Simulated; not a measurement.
# C5H8: results and run times by method

C5H8 (SMILES CC#CCC) has 13 atoms, and is taken here as neutral and with spin multiplicity 1. A run at the CCSD(T)/def2-TZVPP level (267 basis functions) took 96 s, on 4 threads of an Intel Xeon Platinum 8488C (Sapphire Rapids). Every run below took under five minutes.

Neighbour distances: C–C 1.20 to 1.53 Å, C–H 1.09 to 1.10 Å. Single points, run with an electronic-structure code. Each run used 4 threads of an Intel Xeon Platinum 8488C (Sapphire Rapids).

| Method | Basis | Energy (hartree) | Correlation energy (hartree) | HOMO–LUMO gap (eV) | Dipole (D) | Wall time | Notes |
| --- | --- | --- | --- | --- | --- | --- | --- |
| BLYP-D4 | def2-TZVPP (267 functions) | −195.27854 | – | 6.06 | – | 1.8 s |  |
| revPBE-D4 | def2-TZVPP (267 functions) | −195.33066 | – | 6.18 | – | 1.4 s |  |
| B97M-V | def2-TZVPP (267 functions) | −195.36780 | – | 6.61 | – | 5.5 s |  |
| r²SCAN-D4 | def2-TZVPP (267 functions) | −195.23709 | – | 6.88 | 0.09 | 3.3 s | also forces |
| BHLYP-D4 | def2-TZVPP (267 functions) | −195.24550 | – | 9.93 | – | 2.2 s |  |
| HSE06-D4 | def2-TZVPP (267 functions) | −195.10944 | – | 7.45 | – | 2.4 s |  |
| PBE0-D4 | def2-TZVPP (267 functions) | −195.12211 | – | 8.23 | – | 2.1 s |  |
| PBE-QIDH | def2-TZVPP (267 functions) | −195.08643 | – | – | – | 4.7 s | 5 frozen orbitals |
| MP2 | def2-QZVPP (525 functions) | −194.90469 | −0.87776 | – | – | 20 s | 5 frozen orbitals |
| RPA@PBE | def2-TZVPP (267 functions) | −195.34228 | −1.36818 | – | – | 4.9 s | 5 frozen orbitals |
| CCSD(T) | def2-TZVPP (267 functions) | −194.92396 | −0.90569 | – | – | 96 s | 5 frozen orbitals |

At the same numerical settings on the same kind of machine, PBE-QIDH/def2-TZVPP took about 2.6 times as long as BLYP-D4/def2-TZVPP, RPA@PBE/def2-TZVPP about 2.8 times and CCSD(T)/def2-TZVPP about 55 times. No ratio to BLYP-D4/def2-TZVPP is drawn for r²SCAN-D4/def2-TZVPP or MP2/def2-QZVPP, since the runs differ in settings.

The CCSD(T)/def2-TZVPP run was launched with `dft run in.yaml --threads 4 --pin off --events-out ev --progress --plain --max-ram 10444MiB`.

Each time is the wall time of a single run on a shared host, where other jobs can slow it. The program was a development build of December 2026, and later builds may differ in speed. Unless noted, its times include a search for a lower state from other starts. The results hold for the settings shown, and need not be converged.
